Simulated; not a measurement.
# CH5InSi: results and run times by method

CH5InSi has 8 atoms, and is taken here with a charge of +1 and with spin multiplicity 2. A run at the r²SCAN-D4/def2-SVP level (83 basis functions) needed 4.8 s, on 1 thread of an Intel Xeon at 2.7 GHz. Every run below took under ten seconds.

Neighbour distances: In–C 2.48 Å, Si–H 1.49 to 1.50 Å, C–H 1.09 Å. No bond of normal length joins CH3In and SiH2, which come within 3.19 Å. Single points, run with an electronic-structure code. Settings: unrestricted. Hardware for each run: 1 thread of an Intel Xeon at 2.7 GHz.
- r²SCAN-D4 (def2-SVP, 83 functions; no search from other starts; core potential): 4.8 s; energy −520.27569 hartree
- HF (STO-3G, 46 functions): 3.9 s; energy −6008.53052 hartree

No ratio is drawn from the two times, since the runs differ in settings.

The r²SCAN-D4/def2-SVP run was launched with `dft run input.yaml --threads 1 --pin off --max-ram 2610MiB --events-out events.jsonl --progress --plain --runs-dir runs`.

Each time is the wall time of a single run on a host shared with other jobs, which makes it rough. The times of the program are those of a development build of December 2026. Unless noted, its times include a search for a lower state from other starts. The results hold for the settings shown, and need not be converged.
